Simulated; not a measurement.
# CH2GaN: results and run times by method

CH2GaN (SMILES N=[CH][Ga]) has 5 atoms, and is taken here as neutral and with spin multiplicity 1. A run at the CCSD(T)/def2-TZVPP level (138 basis functions) needed 27 s, on 1 thread of an Arm Neoverse V2. Every run below took under a minute.

Neighbour distances: Ga–C 2.13 Å, C–N 1.29 Å, N–H 1.06 Å, C–H 1.10 Å. Single points, run with an electronic-structure code. Each run used 1 thread of an Arm Neoverse V2.

| Method | Basis | Energy (hartree) | Wall time | Notes |
| --- | --- | --- | --- | --- |
| r²SCAN-D4 | def2-SVP (70 functions) | −2018.47309 | 1.5 s | no search from other starts |
| HF | STO-3G (30 functions) | −1993.03739 | 0.73 s |  |

No ratio is drawn from the two times, since the runs differ in settings.

Another geometry was used too. Neighbour distances: Ga–C 2.08 Å, C–N 1.29 Å, N–H 1.05 Å, C–H 1.10 Å. Single point, computed with an electronic-structure code. Settings: def2-TZVPP (138 functions). CCSD(T) (11 frozen orbitals) took 27 s on 1 thread of an Arm Neoverse V2. Result: energy −2017.31587 hartree, correlation energy −0.60350 hartree.

The CCSD(T)/def2-TZVPP run was launched with `dft run input.yaml --threads 1 --pin off --max-ram 2610MiB --events-out events.jsonl --progress --plain --runs-dir runs`.

Each time is the wall time of a single run on a shared host, where other jobs can slow it. The program was a development build of December 2026, and later builds may differ in speed. Unless noted, its times include a search for a lower state from other starts. The results hold for the settings shown, and need not be converged.
